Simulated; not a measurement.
# ZnBGePH3: results and run times by method

ZnBGePH3 has 7 atoms, and is taken here with a charge of +1 and with spin multiplicity 1. A run at the r²SCAN-D4/def2-SVP level (110 basis functions) finished in 1.9 s, on 2 threads of an Intel Xeon at 2.7 GHz. Every run below took under ten seconds.

Neighbour distances: Zn–Ge 2.62 Å, Ge–P 2.28 Å, B–P 1.71 Å, B–H 1.15 Å. No bond of normal length joins ZnBGePH, H and H, which come within 0.82 Å. Single points, run with an electronic-structure code. Each run used 2 threads of an Intel Xeon at 2.7 GHz.

| Method | Basis | Energy (hartree) | Wall time | Notes |
| --- | --- | --- | --- | --- |
| r²SCAN-D4 | def2-SVP (110 functions) | −4223.35965 | 1.9 s | no search from other starts |
| HF | STO-3G (53 functions) | −4171.76566 | 2.6 s |  |

No cost ratio is given, since the runs differ in settings.

The r²SCAN-D4/def2-SVP run was launched with `dft run input.yaml --threads 2 --pin off --max-ram 4350MiB --events-out events.jsonl --progress --plain --runs-dir runs`.

Each time is the wall time of a single run on a host shared with other jobs, which makes it rough. The times of the program are those of a development build of December 2026. Unless noted, its times include a search for a lower state from other starts. The results hold for the settings shown, and need not be converged.
